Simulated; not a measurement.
# The cost of calculations on K2H2S2

K2H2S2 has 6 atoms, and is taken here as neutral and with spin multiplicity 1. A run at the CCSD(T)/def2-TZVPP level (178 basis functions) finished in 16 s, on 4 threads of an Arm Neoverse V1, building on an earlier run. Every run below took under a minute.

Neighbour distances: K–K 4.00 Å, K–S 3.02 Å, S–H 1.35 Å. Single points, computed with an electronic-structure code. Settings: no search from other starts; started from an earlier run. Each one ran with 4 threads of an Arm Neoverse V1.

| Method | Basis | Energy (hartree) | Correlation energy (hartree) | HOMO–LUMO gap (eV) | Wall time | Notes |
| --- | --- | --- | --- | --- | --- | --- |
| LDA | def2-TZVP (152 functions) | −1991.36650 | – | 3.06 | 1.8 s |  |
| PBE-D4 | def2-TZVP (152 functions) | −1996.81719 | – | 2.92 | 1.8 s |  |
| r²SCAN-D4 | def2-TZVP (152 functions) | −1997.47290 | – | 3.72 | 6.0 s |  |
| HF | def2-TZVP (152 functions) | −1994.69890 | – | 8.29 | 1.9 s |  |
| BHLYP-D4 | def2-TZVP (152 functions) | −1997.62146 | – | 5.81 | 3.7 s |  |
| CAM-B3LYP-D4 | def2-TZVP (152 functions) | −1997.66952 | – | 6.21 | 3.5 s |  |
| r²SCAN0-D4 | def2-TZVP (152 functions) | −1997.46802 | – | 5.04 | 6.0 s |  |
| B2PLYP | def2-TZVP (152 functions) | −1997.04015 | – | – | 4.7 s | 20 frozen orbitals |
| MP2 | def2-TZVP (152 functions) | −1995.39066 | −0.69173 | – | 1.8 s | 20 frozen orbitals |
| RPA@PBE | def2-TZVP (152 functions) | −1995.78972 | −1.12530 | – | 3.5 s | 20 frozen orbitals |
| CCSD(T) | def2-TZVPP (178 functions) | −1995.48665 | −0.78652 | – | 16 s | 20 frozen orbitals |

No ratio to PBE-D4/def2-TZVP is drawn for the higher levels, because of different settings or a start from an earlier run.

The CCSD(T)/def2-TZVPP run was launched with `dft run in.yaml --threads 4 --pin off --events-out ev --progress --plain --max-ram 3916MiB`.

Times are wall-clock times, each measured once on a shared host, where other jobs can slow it. The program was a development build of December 2026, and later builds may differ in speed. The results hold for the settings shown, and need not be converged.
